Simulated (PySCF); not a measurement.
# C6H14Si at 2 levels of theory: results, times and hardware

C6H14Si (SMILES CCC1CC[SiH2]C1) has 21 atoms, and is taken here as neutral and with spin multiplicity 1. A TDDFT calculation at the HSE06/def2-SVPD level (256 basis functions) took 1.7 min in PySCF, on 1 thread of an Arm Neoverse V1. Every run below took under five minutes.

Neighbour distances: Si–C 1.90 Å, C–C 1.52 to 1.53 Å, Si–H 1.47 Å, C–H 1.09 to 1.10 Å. TDDFT calculations with polarisability, computed with PySCF 2.14.0 (with in-house routines). Settings: def2-SVPD (256 functions); density fitting. Each one ran with 1 thread of an Arm Neoverse V1.

| Method | Lowest singlet excitation (eV) | HOMO–LUMO gap (eV) | Wall time | Notes |
| --- | --- | --- | --- | --- |
| HSE06 | 7.43 | 7.89 | 1.7 min | 6 singlets and 5 triplets; continuum solvent, acetone |
| PBE0 | 7.47 | 8.64 | 92 s | 6 singlets and 2 triplets |

No cost ratio is given, since the runs differ in settings.

Times are wall-clock times, each measured once on a host shared with other jobs, which makes it rough. Results belong to these settings; their convergence is not shown here.
